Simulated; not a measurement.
# The cost of calculations on SiH3I

SiH3I (SMILES [SiH2-][IH+]) has 5 atoms, and is taken here as neutral and with spin multiplicity 1. A run at the CCSD(T)/def2-TZVPP level (134 basis functions) took 9.0 s, on 2 threads of an Intel Xeon Platinum 8488C (Sapphire Rapids). Every run below took under ten seconds.

Neighbour distances: Si–I 2.89 Å, I–H 1.63 Å, Si–H 1.53 Å. Single points, computed with an electronic-structure code. Settings: core potential. Hardware for each run: 2 threads of an Intel Xeon Platinum 8488C (Sapphire Rapids).
- PBE0 (def2-TZVPD, 129 functions; also forces): 1.5 s; energy −588.82478 hartree, HOMO–LUMO gap 4.48 eV, dipole 2.66 D
- CCSD(T) (def2-TZVPP, 134 functions; 9 frozen orbitals): 9.0 s; energy −587.91871 hartree, correlation energy −0.64732 hartree

No ratio is drawn from the two times, since the runs differ in settings.

Another geometry was used too. Neighbour distances: Si–I 2.95 Å, I–H 1.58 Å, Si–H 1.48 Å. Single point, run with an electronic-structure code. Settings: def2-SVP (59 functions); no search from other starts; core potential. r²SCAN-D4 took 0.50 s on 2 threads of an Intel Xeon Platinum 8488C (Sapphire Rapids). Result: energy −588.90399 hartree.

The CCSD(T)/def2-TZVPP run was launched with `dft run input.yaml --threads 2 --pin off --max-ram 4350MiB --events-out events.jsonl --progress --plain --runs-dir runs`.

Each time is the wall time of a single run on a shared host, where other jobs can slow it. The times of the program are those of a development build of December 2026. Unless noted, its times include a search for a lower state from other starts. The results hold for the settings shown, and need not be converged.
